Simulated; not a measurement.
# What PBE and CCSD(T) cost for GaNH2

GaNH2 has 4 atoms, and is taken here as neutral and with spin multiplicity 1. A run at the CCSD(T)/def2-QZVPP level (206 basis functions) needed 34 s, on 1 thread of an Arm Neoverse N1.

Neighbour distances: Ga–N 1.87 Å, N–H 1.01 Å. The geometry need not be a minimum. Single points, run with an electronic-structure code.

| Method | Basis | Energy (hartree) | Correlation energy (hartree) | HOMO–LUMO gap (eV) | Wall time | Hardware | Notes |
| --- | --- | --- | --- | --- | --- | --- | --- |
| PBE | cc-pVDZ (51 functions) | −1980.42843 | – | 3.62 | 0.63 s | 1 thread, AMD EPYC 7R13 (Zen 3) |  |
| r²SCAN | cc-pVDZ (51 functions) | −1980.73989 | – | – | 1.2 s | 1 thread, AMD EPYC 7R13 (Zen 3) |  |
| HF | cc-pVDZ (51 functions) | −1978.84345 | – | – | 0.75 s | 1 thread, AMD EPYC 7R13 (Zen 3) | unrestricted |
| B3LYP | cc-pVDZ (51 functions) | −1980.84228 | – | – | 0.78 s | 1 thread, AMD EPYC 7R13 (Zen 3) |  |
| PBE0 | cc-pVDZ (51 functions) | −1980.46866 | – | 5.34 | 0.83 s | 1 thread, AMD EPYC 7R13 (Zen 3) |  |
| ωB97M-V | cc-pVDZ (51 functions) | −1980.66235 | – | 9.20 | 3.2 s | 1 thread, AMD EPYC 7R13 (Zen 3) |  |
| B2PLYP | cc-pVDZ (51 functions) | −1980.31663 | – | – | 1.2 s | 1 thread, AMD EPYC 7R13 (Zen 3) | 15 frozen orbitals |
| RPA@PBE | cc-pVDZ (51 functions) | −1979.19070 | −0.37537 | – | 1.0 s | 1 thread, AMD EPYC 7R13 (Zen 3) | 15 frozen orbitals |
| MRCISD+Q(2,2) | cc-pVDZ (51 functions) | −1979.09329 | – | – | 2.6 s | 1 thread, AMD EPYC 7R13 (Zen 3) | frozen core |
| CCSD(T) | cc-pVDZ (51 functions) | −1979.09570 | −0.25225 | – | 0.63 s | 1 thread, AMD EPYC 7R13 (Zen 3) | 15 frozen orbitals |
| CCSD(T) | def2-QZVPP (206 functions) | −1979.26594 | −0.32109 | – | 34 s | 1 thread, Arm Neoverse N1 | 15 frozen orbitals |
| BCCD(T) | cc-pVDZ (51 functions) | −1979.09575 | −0.25230 | – | 0.66 s | 1 thread, AMD EPYC 7R13 (Zen 3) | 15 frozen orbitals |
| CCSDT(Q) | cc-pVDZ (51 functions) | −1979.09695 | −0.25349 | – | 3.0 s | 1 thread, AMD EPYC 7R13 (Zen 3) | 15 frozen orbitals |
| CCSDTQ | cc-pVDZ (51 functions) | −1979.09687 | −0.25341 | – | 14 s | 1 × NVIDIA H100 + 2 threads, AMD EPYC 7R13 (Zen 3) | 15 frozen orbitals |

At the same numerical settings on the same kind of machine, RPA@PBE/cc-pVDZ took about 0.86 times as long as B2PLYP/cc-pVDZ, MRCISD+Q(2,2)/cc-pVDZ about 2.2 times and CCSDT(Q)/cc-pVDZ about 2.6 times. A ratio under one can come from fewer iterations or a quieter host. No ratio to B2PLYP/cc-pVDZ is drawn for the other higher levels, because of different hardware or settings or a very short run. CCSDTQ/cc-pVDZ lies 1.17 millihartree below CCSD(T)/cc-pVDZ.

The CCSD(T)/def2-QZVPP run was launched with `dft run in.yaml --threads 1 --pin off --events-out ev --progress --plain --max-ram 2393MiB`.

Each time is the wall time of a single run on a shared host, where other jobs can slow it. Other jobs may have used the GPU too. The times of the program are those of a development build of December 2026. Unless noted, its times include a search for a lower state from other starts. Results belong to these settings; their convergence is not shown here.
